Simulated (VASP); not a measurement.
Timings for V3TeO2: PBE and r²SCAN

The system is a crystal of composition V3TeO2. A run at the r²SCAN level (6 atoms, 12×12×4 k mesh) took 54 min in VASP, with 1 MPI rank on an Intel Xeon.

Cell: 6 atoms, space group P-3m1, edges of 3.229, 3.229 and 9.660 Å, angles of 90°, 90° and 120°, 14.54 Å³ per atom. Single points with forces, stress and populations, computed with VASP 6.6.1. Settings: a 12×12×4 k mesh; spin-polarised.

Method  Basis                      Gap (eV)  Pressure (GPa)  Largest force (eV/Å)  Net moment (μB)  Wall time  Hardware
PBE     PAW (O, Te, V_sv), 600 eV  none      −1.1            0.123                 3.08             11 min     1 MPI rank, AMD EPYC (Zen 5)
r²SCAN  PAW (O, Te, V_sv), 660 eV  none      4.4             0.157                 6.01             54 min     1 MPI rank, Intel Xeon

No cost ratio is given, since the runs differ in hardware and settings. The time of r²SCAN includes a first step with PBE, which took 14 min.

Each step of the r²SCAN run was launched with:
    mpirun -np 1 vasp_std > vasp.out

Each time is the wall time of a single run on a shared host, where other jobs can slow it. The results hold for the settings shown, and need not be converged.
